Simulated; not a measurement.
C2H3MgNaO at 4 levels of theory: results, times and hardware

C2H3MgNaO has 8 atoms, and is taken here as neutral and with spin multiplicity 1. A run at the CCSD(T)/def2-SVP level (90 basis functions) needed 26 s, on 1 thread of an Intel Xeon at 2.5 GHz (Skylake/Cascade Lake). Every run below took under a minute.

Neighbour distances include: Na–Mg 3.06 Å, Mg–O 2.01 Å, Na–O 2.28 Å, Na–C 2.69 to 2.84 Å. Single points, run with an electronic-structure code. Each one ran with 1 thread of an Intel Xeon at 2.5 GHz (Skylake/Cascade Lake).

Method   Basis                       Energy (hartree)  Correlation energy (hartree)  HOMO–LUMO gap (eV)  Dipole (D)  Wall time  Notes
PBE0     def2-TZVPD (211 functions)  −515.31091        –                             2.57                4.85        27 s       also forces
MP2      def2-TZVPP (199 functions)  −514.82026        −0.93398                      –                   –           20 s       5 frozen orbitals
CCSD(T)  def2-SVP (90 functions)     −514.13183        −0.54873                      –                   –           26 s       5 frozen orbitals

No ratio to PBE0/def2-TZVPD is drawn for MP2/def2-TZVPP or CCSD(T)/def2-SVP, since the runs differ in settings.

Another geometry was used too. Neighbour distances include: Na–Mg 2.61 Å, Mg–O 1.80 Å, Na–O 2.15 Å, Na–C 2.73 to 2.98 Å. Single point, run with an electronic-structure code. Settings: def2-SVP (90 functions); no search from other starts. r²SCAN-D4 took 6.3 s on 1 thread of an Intel Xeon at 2.5 GHz (Skylake/Cascade Lake). Result: energy −515.23818 hartree.

The CCSD(T)/def2-SVP run was launched with:
    dft run input.yaml --threads 1 --pin off --max-ram 2610MiB --events-out events.jsonl --progress --plain --runs-dir runs

Each time is the wall time of a single run on a host shared with other jobs, which makes it rough. The times of the program are those of a development build of December 2026. Unless noted, its times include a search for a lower state from other starts. Results belong to these settings; their convergence is not shown here.
